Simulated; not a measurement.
# How long does CCSD(T) take for C4H12GeO?

C4H12GeO has 18 atoms, and is taken here as neutral and with spin multiplicity 1. A run at the CCSD(T)/def2-TZVPP level needed 10 s, on one NVIDIA H100 GPU and 4 threads of an AMD EPYC 7R13 (Zen 3). Every run below took under a minute.

Neighbour distances: Ge–O 1.80 Å, Ge–C 1.94 to 1.95 Å, C–O 1.39 Å, C–H 1.10 to 1.11 Å. Single points, computed with an electronic-structure code. Settings: def2-TZVPP.

| Method | Energy (hartree) | Dipole (D) | Wall time | Hardware | Notes |
| --- | --- | --- | --- | --- | --- |
| LDA | −2306.77239 | 1.45 | 2.9 s | 8 threads, Intel Xeon Platinum 8488C (Sapphire Rapids) | also forces |
| PBE-D4 | −2311.38878 | 1.40 | 3.4 s | 8 threads, Intel Xeon Platinum 8488C (Sapphire Rapids) | also forces |
| B97M-V | −2311.60063 | 1.42 | 11 s | 8 threads, Intel Xeon Platinum 8488C (Sapphire Rapids) | also forces |
| r²SCAN-D4 | −2311.86360 | 1.45 | 5.3 s | 8 threads, Intel Xeon Platinum 8488C (Sapphire Rapids) | also forces |
| B3LYP-D4 | −2312.08785 | 1.46 | 7.6 s | 8 threads, Intel Xeon Platinum 8488C (Sapphire Rapids) | also forces |
| PBE0-D4 | −2311.47539 | 1.48 | 7.4 s | 8 threads, Intel Xeon Platinum 8488C (Sapphire Rapids) | also forces |
| ωB97M-V | −2311.76484 | 1.48 | 15 s | 8 threads, Intel Xeon Platinum 8488C (Sapphire Rapids) | also forces |
| B2PLYP | −2311.43345 | – | 11 s | 8 threads, Intel Xeon Platinum 8488C (Sapphire Rapids) |  |
| MP2 | −2310.03312 | – | 6.2 s | 8 threads, Intel Xeon Platinum 8488C (Sapphire Rapids) |  |
| CCSD(T) | −2310.13521 | – | 10 s | 1 × NVIDIA H100 + 4 threads, AMD EPYC 7R13 (Zen 3) |  |

At the same numerical settings on the same kind of machine, r²SCAN-D4 took about 1.5 times as long as PBE-D4, and ωB97M-V about 4.4 times. No ratio to PBE-D4 is drawn for B2PLYP, MP2 or CCSD(T), since the runs differ in hardware or settings.

The MP2 run was launched with `dft run input.yaml --threads 8 --pin off --max-ram 18432MiB --backend cpu --events-out ev --progress --plain --runs-dir out`.

Each time is the wall time of a single run on a host shared with other jobs, which makes it rough. Other jobs may have used the GPU too. The times of the program are those of a development build of December 2026. Unless noted, its times include a search for a lower state from other starts. Results belong to these settings; their convergence is not shown here.
